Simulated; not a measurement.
# Ti5Ge3 at 3 levels of theory: results, times and hardware

The system is a crystal of composition Ti5Ge3. A relaxation of the atoms at the r²SCAN level (16 atoms, 6×6×8 k mesh) needed 2.4 min, on 4 threads of a virtual AMD Turin (Zen 5). Every run below took under five minutes.

Starting cell: 16 atoms, space group P6_3/mcm, edges of 7.537, 7.537 and 5.223 Å, angles of 90°, 90° and 120°, 16.06 Å³ per atom. Relaxations of the atoms, computed with an electronic-structure code. Settings: a 6×6×8 k mesh; no spin polarisation.

| Method | Basis | Gap (eV) | Wall time | Hardware |
| --- | --- | --- | --- | --- |
| PBE | PAW, 420 eV | none | 2.2 min | 4 threads, Intel Xeon at 2.7 GHz |
| PBEsol | PAW, 420 eV | none | 82 s | 4 threads, Intel Xeon at 2.7 GHz |
| r²SCAN | PAW, 500 eV | none | 2.4 min | 4 threads, virtual AMD Turin (Zen 5) |

No ratio to PBE is drawn for r²SCAN, since the runs differ in hardware and settings.

The r²SCAN run was launched with `dft run input.yaml --threads 4 --pin off --max-ram 10240MiB --backend cpu --events-out ev --progress --plain --runs-dir out`.

Times are wall-clock times, each measured once on a host shared with other jobs, which makes it rough. The program was a development build of December 2026, and later builds may differ in speed. The results hold for the settings shown, and need not be converged.
